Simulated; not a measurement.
Timings for Be2O2: PBE, RPA@PBE and more

Be2O2 has 4 atoms, and is taken here as neutral and with spin multiplicity 3, which need not be its ground state. A run at the RPA@PBE/def2-TZVP level (100 basis functions) finished in 1.0 s, on 4 threads of an Arm Neoverse V1, building on an earlier run. Every run below took under ten seconds.

Neighbour distances: Be–O 1.52 Å, Be–Be 1.99 Å. Single points, run with an electronic-structure code. Settings: unrestricted; no search from other starts. Each one ran with 4 threads of an Arm Neoverse V1.

Method      Basis                      Energy (hartree)  Correlation energy (hartree)  Wall time  Notes
LDA         def2-TZVP (100 functions)  −178.54573        –                             0.45 s     started from an earlier run
PBE-D4      def2-TZVP (100 functions)  −179.80806        –                             0.75 s     started from an earlier run
r²SCAN-D4   def2-TZVP (100 functions)  −179.93106        –                             1.7 s      started from an earlier run
HF          STO-3G (20 functions)      −176.62516        –                             0.10 s
B3LYP-D4    def2-TZVP (100 functions)  −180.03207        –                             1.1 s      started from an earlier run
r²SCANh-D4  def2-TZVP (100 functions)  −179.91575        –                             1.8 s      started from an earlier run
ωB97X-V     def2-TZVP (100 functions)  −179.92890        –                             5.5 s      started from an earlier run
MP2         def2-TZVP (100 functions)  −179.62995        −0.56593                      0.75 s     2 frozen orbitals; started from an earlier run
RPA@PBE     def2-TZVP (100 functions)  −179.97948        −0.96361                      1.0 s      2 frozen orbitals; started from an earlier run

No ratio to PBE-D4/def2-TZVP is drawn for the higher levels, because of a start from an earlier run. ⟨S²⟩ of the unrestricted determinant reaches 2.29, against 2.00 for a pure spin state.

The RPA@PBE/def2-TZVP run was launched with:
    dft run in.yaml --threads 4 --pin off --events-out ev --progress --plain --max-ram 3916MiB

Each time is the wall time of a single run on a shared host, where other jobs can slow it. The times of the program are those of a development build of December 2026. The results hold for the settings shown, and need not be converged.
